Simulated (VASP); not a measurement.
AlBPN: results and run times by method

The system is a slab of composition AlBPN. A run at the HSE06 level (4 atoms, 6×6×1 k mesh) took 7.7 min in VASP, on one NVIDIA H100 GPU and 1 MPI rank on an AMD EPYC 7R13 (Zen 3). Every run below took under ten minutes.

Cell: 4 atoms, edges of 3.152, 3.152 and 30.100 Å, angles of 90°, 90° and 120°. Single points with forces and stress, run with VASP 6.6.1. Settings: plane waves to 520 eV with PAW (Al, B, N, P); a 6×6×1 k mesh; no spin polarisation. Hardware for each run: one NVIDIA H100 GPU and 1 MPI rank on an AMD EPYC 7R13 (Zen 3).

Method  Gap (eV)  Largest force (eV/Å)  Wall time
PBEsol  1.01      0.044                 27 s
HSE06   1.49      0.157                 7.7 min

No cost ratio is given, because of a GPU on a shared host. The gap is 0.48 eV wider with HSE06 than with PBEsol. The time of HSE06 includes a first step with PBE, which took 23 s.

Each step of the HSE06 run was launched with:
    mpirun -np 1 vasp_std > vasp.out

Each time is the wall time of a single run on a shared host, where other jobs can slow it. Other jobs may have used the GPU too. Gaps lie between the cell's highest filled and lowest empty level on the k mesh. The results hold for the settings shown, and need not be converged.
